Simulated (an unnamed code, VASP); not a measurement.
Timings for Ca: PBE, HSE06 and more

The system is a crystal of composition Ca. A run at the HSE06 level (1 atom, 4×4×4 k mesh) took 4.1 min in VASP, with 1 MPI rank on an Intel Xeon Platinum 8259CL (Cascade Lake).

Cell: 1 atom, space group Fm-3m, edges of 3.952 Å, angles of 60°, 43.63 Å³ per atom. Single points, computed with VASP 6.6.1. Settings: no spin polarisation.

Method  Basis                k mesh  Gap (eV)  Pressure (GPa)  Wall time  Hardware                                               Notes
LDA     PAW (Ca_sv), 520 eV  8×8×8   none      −2.2            15 s       1 MPI rank, AMD EPYC 7R13 (Zen 3)
PBE     PAW (Ca_sv), 520 eV  8×8×8   none      −0.6            24 s       1 MPI rank, AMD EPYC 7R13 (Zen 3)                      also fields on a grid
r²SCAN  PAW (Ca_sv), 520 eV  8×8×8   none      −0.1            99 s       1 MPI rank, AMD EPYC 7R13 (Zen 3)
HSE06   PAW (Ca_sv), 520 eV  4×4×4   none      0.0             4.1 min    1 MPI rank, Intel Xeon Platinum 8259CL (Cascade Lake)
HSE06   PAW (Ca_sv), 400 eV  6×6×6   none      −0.2            4.3 min    1 MPI rank, Intel Xeon 6975P-C (Granite Rapids)

At the same numerical settings on the same kind of machine, r²SCAN took about 6.7 times as long as LDA. No ratio to LDA is drawn for HSE06 (4×4×4 mesh) or HSE06 (6×6×6 mesh), since the runs differ in hardware and settings. The times of r²SCAN, HSE06 (4×4×4 mesh) and HSE06 (6×6×6 mesh) include a first step with PBE, which took 18 s, 7.1 s and 2.7 s.

The starting cell is the same as above. Relaxations of cell and atoms, computed with the unnamed code. Settings: a 12×12×12 k mesh; no spin polarisation. Each one ran with 2 threads of an AMD EPYC 7R13 (Zen 3).

Method  Basis                         Relaxed volume (Å³/atom)  Gap (eV)
PBE     PAW (an earlier set), 420 eV  42.17                     none
r²SCAN  PAW (an earlier set), 500 eV  43.15                     none

Each step of the HSE06 (4×4×4 mesh) run was launched with:
    mpirun -np 1 vasp_std > vasp.out

Each time is the wall time of a single run on a shared host, where other jobs can slow it. The unnamed code was a development build of December 2026. The 4×4×4 mesh is coarse, and a denser one would cost more. Results belong to these settings; their convergence is not shown here.
